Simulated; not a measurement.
# What PBE and CCSD(T) cost for C4H8O2Si

C4H8O2Si (SMILES C=C[Si](O)(O)C=C) has 15 atoms, and is taken here as neutral and with spin multiplicity 1. A run at the CCSD(T)/def2-TZVPP level (340 basis functions) needed 8.0 s, on one NVIDIA H100 GPU and 2 threads of an AMD EPYC 7R13 (Zen 3). Every run below took under a minute.

Neighbour distances include: Si–O 1.65 Å, Si–C 1.85 Å, C–C 1.33 Å, O–H 0.96 Å. Single points, computed with an electronic-structure code. Each one ran with one NVIDIA H100 GPU and 2 threads of an AMD EPYC 7R13 (Zen 3).

| Method | Basis | Energy (hartree) | Correlation energy (hartree) | HOMO–LUMO gap (eV) | Dipole (D) | Wall time | Notes |
| --- | --- | --- | --- | --- | --- | --- | --- |
| PBE-D4 | def2-TZVPP (340 functions) | −596.87654 | – | 5.23 | 0.44 | 2.4 s | also forces |
| r²SCAN-D4 | def2-TZVPP (340 functions) | −597.19947 | – | 5.68 | 0.46 | 2.8 s | also forces |
| B3LYP-D4 | def2-TZVPP (340 functions) | −597.44198 | – | 6.94 | 0.45 | 2.7 s | also forces |
| PBE0-D4 | def2-TZVPP (340 functions) | −596.92331 | – | 7.41 | – | 2.0 s |  |
| ωB97X-V | def2-TZVPP (340 functions) | −597.24833 | – | 11.99 | – | 3.8 s |  |
| B2PLYP | def2-TZVPP (340 functions) | −597.03531 | – | – | – | 2.8 s | 11 frozen orbitals |
| MP2 | def2-QZVPP (652 functions) | −596.36411 | −1.32824 | – | – | 4.2 s | 11 frozen orbitals |
| CCSD(T) | def2-TZVPP (340 functions) | −596.34968 | −1.33728 | – | – | 8.0 s | 11 frozen orbitals |

No ratio to PBE-D4/def2-TZVPP is drawn for the higher levels, because of different settings or a GPU on a shared host.

Neighbour distances include: Si–O 1.65 Å, Si–C 1.85 Å, C–C 1.33 Å, O–H 0.96 Å. Single points, computed with an electronic-structure code. Settings: def2-TZVPP (340 functions). Each one ran with 4 threads of an Arm Neoverse V1.

| Method | Energy (hartree) | Correlation energy (hartree) | HOMO–LUMO gap (eV) | Wall time | Notes |
| --- | --- | --- | --- | --- | --- |
| revPBE-D4 | −597.26629 | – | 4.94 | 4.1 s |  |
| RPA@PBE | −596.92720 | −1.98986 | – | 13 s | 11 frozen orbitals |

With matching settings and hardware, RPA@PBE took about 3.0 times as long as revPBE-D4.

The CCSD(T)/def2-TZVPP run was launched with `dft run in.yaml --threads 2 --pin off --events-out ev --progress --plain --max-ram 22528MiB --backend cuda --devices 0, --max-vram 18GiB`.

Each time is the wall time of a single run on a shared host, where other jobs can slow it. Other jobs may have used the GPU too. The program was a development build of December 2026, and later builds may differ in speed. Unless noted, its times include a search for a lower state from other starts. The results hold for the settings shown, and need not be converged.
